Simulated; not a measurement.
# The cost of calculations on C4H4ClNS2

C4H4ClNS2 (SMILES CSc1csnc1Cl) has 12 atoms, and is taken here as neutral and with spin multiplicity 1. A run at the r²SCAN-D4/def2-SVP level (144 basis functions) took 2.1 s, on 4 threads of an Arm Neoverse V2. Every run below took under ten seconds.

Neighbour distances include: C–Cl 1.70 Å, N–S 1.63 Å, C–S 1.71 to 1.82 Å, C–N 1.30 Å. Single points, computed with an electronic-structure code. Hardware for each run: 4 threads of an Arm Neoverse V2.
- r²SCAN-D4 (def2-SVP, 144 functions; no search from other starts): 2.1 s; energy −1465.39967 hartree
- HF (STO-3G, 56 functions): 0.22 s; energy −1446.59684 hartree

No cost ratio is given, since the runs differ in settings.

The r²SCAN-D4/def2-SVP run was launched with `dft run input.yaml --threads 4 --pin off --max-ram 7830MiB --events-out events.jsonl --progress --plain --runs-dir runs`.

Each time is the wall time of a single run on a shared host, where other jobs can slow it. The program was a development build of December 2026, and later builds may differ in speed. Unless noted, its times include a search for a lower state from other starts. Results belong to these settings; their convergence is not shown here.
